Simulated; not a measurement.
C3H10OSSi at 3 levels of theory: results, times and hardware

C3H10OSSi (SMILES CCCS[SiH2]O) has 16 atoms, and is taken here as neutral and with spin multiplicity 1. A run at the CCSD(T)/def2-SVP level (142 basis functions) finished in 24 s, on 4 threads of an Arm Neoverse V1. Every run below took under a minute.

Neighbour distances include: Si–S 2.16 Å, C–S 1.85 Å, Si–O 1.67 Å, C–C 1.53 Å. Single points, computed with an electronic-structure code. Each run used 4 threads of an Arm Neoverse V1.

Method   Basis                       Energy (hartree)  Correlation energy (hartree)  Wall time  Notes
MP2      def2-TZVPP (348 functions)  −882.00321        −1.07288                      9.0 s      14 frozen orbitals
CCSD(T)  def2-SVP (142 functions)    −881.41010        −0.95264                      24 s       14 frozen orbitals

No cost ratio is given, since the runs differ in settings.

Another geometry was used too. Neighbour distances include: Si–S 2.15 Å, C–S 1.83 Å, Si–O 1.62 Å, C–C 1.52 Å. Single point, computed with an electronic-structure code. Settings: def2-SVP (142 functions); no search from other starts. r²SCAN-D4 took 2.3 s on 4 threads of an Arm Neoverse V1. Result: energy −882.77946 hartree.

The CCSD(T)/def2-SVP run was launched with:
    dft run input.yaml --threads 4 --pin off --max-ram 7830MiB --events-out events.jsonl --progress --plain --runs-dir runs

Each time is the wall time of a single run on a host shared with other jobs, which makes it rough. The times of the program are those of a development build of December 2026. Unless noted, its times include a search for a lower state from other starts. The results hold for the settings shown, and need not be converged.
